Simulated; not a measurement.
# BeF at 12 levels of theory: results, times and hardware

BeF has 2 atoms, and is taken here as neutral and with spin multiplicity 2. A run at the CCSDT(Q)/cc-pVTZ level (60 basis functions) took 2.1 min, on 1 thread of an Intel Xeon at 2.5 GHz. Every run below took under five minutes.

Neighbour distances: Be–F 1.37 Å. The geometry need not be a minimum. Single points, run with an electronic-structure code.

| Method | Basis | Energy (hartree) | Correlation energy (hartree) | Dipole (D) | Wall time | Hardware | Notes |
| --- | --- | --- | --- | --- | --- | --- | --- |
| PBE | cc-pVTZ (60 functions) | −114.52456 | – | – | 1.0 s | 1 thread, Intel Xeon at 2.5 GHz | unrestricted |
| r²SCAN | cc-pVTZ (60 functions) | −114.60220 | – | 1.08 | 2.4 s | 1 thread, Intel Xeon at 2.5 GHz | unrestricted; also forces |
| HF | cc-pVTZ (60 functions) | −114.15943 | – | – | 0.46 s | 1 thread, Intel Xeon at 2.5 GHz | unrestricted |
| B3LYP | cc-pVTZ (60 functions) | −114.66127 | – | – | 1.3 s | 1 thread, Intel Xeon at 2.5 GHz | unrestricted |
| BHLYP | cc-pVTZ (60 functions) | −114.61486 | – | – | 1.3 s | 1 thread, Intel Xeon at 2.5 GHz | unrestricted |
| CAM-B3LYP | cc-pVTZ (60 functions) | −114.61778 | – | – | 1.5 s | 1 thread, Intel Xeon at 2.5 GHz | unrestricted |
| B2PLYP | cc-pVTZ (60 functions) | −114.58561 | – | – | 1.8 s | 1 thread, Intel Xeon at 2.5 GHz | 2 frozen orbitals; unrestricted |
| RPA@PBE | cc-pVTZ (60 functions) | −114.57858 | −0.43605 | – | 1.9 s | 1 thread, Intel Xeon at 2.5 GHz | 2 frozen orbitals; unrestricted |
| SC-NEVPT2(3,3) | cc-pVTZ (60 functions) | −114.43772 | – | – | 5.5 s | 1 thread, Intel Xeon at 2.5 GHz | frozen core; restricted open-shell |
| CCSD(T) | cc-pVTZ (60 functions) | −114.44807 | −0.28864 | – | 3.3 s | 1 thread, Intel Xeon at 2.5 GHz | 2 frozen orbitals; unrestricted |
| CCSD(T) | def2-QZVPP (93 functions) | −114.48198 | −0.31131 | – | 1.2 s | 4 threads, Arm Neoverse V2 | 2 frozen orbitals; unrestricted |
| CCSDT(Q) | cc-pVTZ (60 functions) | −114.44846 | −0.28902 | – | 2.1 min | 1 thread, Intel Xeon at 2.5 GHz | 2 frozen orbitals; unrestricted |
| full CI | STO-3G (10 functions) | −112.56022 | – | – | 0.85 s | 1 thread, Intel Xeon at 2.5 GHz | 2 frozen orbitals; restricted open-shell |

No ratio to PBE/cc-pVTZ is drawn for the higher levels, because of different hardware or settings or searches for a lower state. CCSDT(Q)/cc-pVTZ lies 0.39 millihartree below CCSD(T)/cc-pVTZ.

The CCSDT(Q)/cc-pVTZ run was launched with `dft run in.yaml --threads 1 --pin off --events-out ev --progress --plain --max-ram 2393MiB`.

Each time is the wall time of a single run on a host shared with other jobs, which makes it rough. The program was a development build of December 2026, and later builds may differ in speed. Unless noted, its times include a search for a lower state from other starts. Results belong to these settings; their convergence is not shown here.
